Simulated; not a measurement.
# How long does r²SCAN take for CH7GeN?

CH7GeN (SMILES C[NH2+][GeH2-]) has 10 atoms, and is taken here as neutral and with spin multiplicity 1. A run at the r²SCAN-D4/def2-SVP level (95 basis functions) needed 1.9 s, on 2 threads of an Arm Neoverse V1. Every run below took under ten seconds.

Neighbour distances include: Ge–N 2.25 Å, C–N 1.45 Å, Ge–H 1.63 Å, N–H 1.01 Å. Single points, computed with an electronic-structure code. Each one ran with 2 threads of an Arm Neoverse V1.

| Method | Basis | Energy (hartree) | Wall time | Notes |
| --- | --- | --- | --- | --- |
| r²SCAN-D4 | def2-SVP (95 functions) | −2173.64241 | 1.9 s | no search from other starts |
| HF | STO-3G (35 functions) | −2146.89648 | 0.18 s |  |

No cost ratio is given, since the runs differ in settings.

The r²SCAN-D4/def2-SVP run was launched with `dft run input.yaml --threads 2 --pin off --max-ram 4350MiB --events-out events.jsonl --progress --plain --runs-dir runs`.

Each time is the wall time of a single run on a host shared with other jobs, which makes it rough. The times of the program are those of a development build of December 2026. Unless noted, its times include a search for a lower state from other starts. The results hold for the settings shown, and need not be converged.
